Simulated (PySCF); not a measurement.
# C2H3O2Se: results and run times by method

C2H3O2Se (SMILES O=C([O-])C[SeH]) has 8 atoms, and is taken here with a charge of −1 and with spin multiplicity 1. An NMR calculation at the PBE0/pcSseg-1 level (124 basis functions) finished in 13 s in PySCF, on 1 thread of an Arm Neoverse V1. Every run below took under a minute.

Neighbour distances include: C–Se 1.95 Å, C–O 1.23 Å, C–C 1.62 Å, Se–H 1.47 Å. NMR calculations, computed with PySCF 2.14.0 (with in-house routines). Settings: density fitting. Hardware for each run: 1 thread of an Arm Neoverse V1.

| Method | Basis | Mean C shielding (ppm) | Mean H shielding (ppm) | HOMO–LUMO gap (eV) | Wall time | Notes |
| --- | --- | --- | --- | --- | --- | --- |
| B3LYP | pcSseg-0 (67 functions) | 83.9 | 30.92 | 6.40 | 3.8 s | continuum solvent, water |
| PBE0 | pcSseg-1 (124 functions) | 88.1 | 29.60 | 5.64 | 13 s | also field gradients and fields on a grid |

No cost ratio is given, since the runs differ in settings.

Times are wall-clock times, each measured once on a host shared with other jobs, which makes it rough. The results hold for the settings shown, and need not be converged.
